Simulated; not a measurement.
# KSb2 at 2 levels of theory: results, times and hardware

The system is a crystal of composition KSb2. A relaxation of cell and atoms at the r²SCAN+rVV10 level (6 atoms, 4×4×4 k mesh) took 89 s, on 2 threads of an AMD EPYC 7R13 (Zen 3). Every run below took under ten minutes.

Starting cell: 6 atoms, space group P4_2/mnm, edges of 6.442, 6.442 and 6.741 Å, angles of 90°, 46.62 Å³ per atom. Relaxation of cell and atoms, computed with an electronic-structure code. Settings: plane waves to 500 eV with PAW; a 4×4×4 k mesh; no spin polarisation. r²SCAN+rVV10 took 89 s on 2 threads of an AMD EPYC 7R13 (Zen 3). Result: relaxed volume 47.71 Å³/atom, no gap.

Starting cell: 12 atoms, space group P1, edges of 6.523, 12.868 and 6.718 Å, angles of 89.8°, 91° and 90.2°, 46.99 Å³ per atom. Relaxation of cell and atoms, run with an electronic-structure code. Further output: fields on a grid. Settings: plane waves to 420 eV with PAW; a 4×2×4 k mesh; no spin polarisation. PBEsol took 7.7 min on one NVIDIA H100 GPU and 2 threads of an AMD EPYC 7R13 (Zen 3). Result: relaxed volume 36.40 Å³/atom, no gap.

A busy host probably lengthened the run of PBEsol.

The r²SCAN+rVV10 run was launched with `dft run input.yaml --threads 2 --pin off --max-ram 29491MiB --backend cpu --events-out ev --progress --plain --runs-dir out`.

Each time is the wall time of a single run on a shared host, where other jobs can slow it. Other jobs may have used the GPU too. The program was a development build of December 2026, and later builds may differ in speed. Results belong to these settings; their convergence is not shown here.
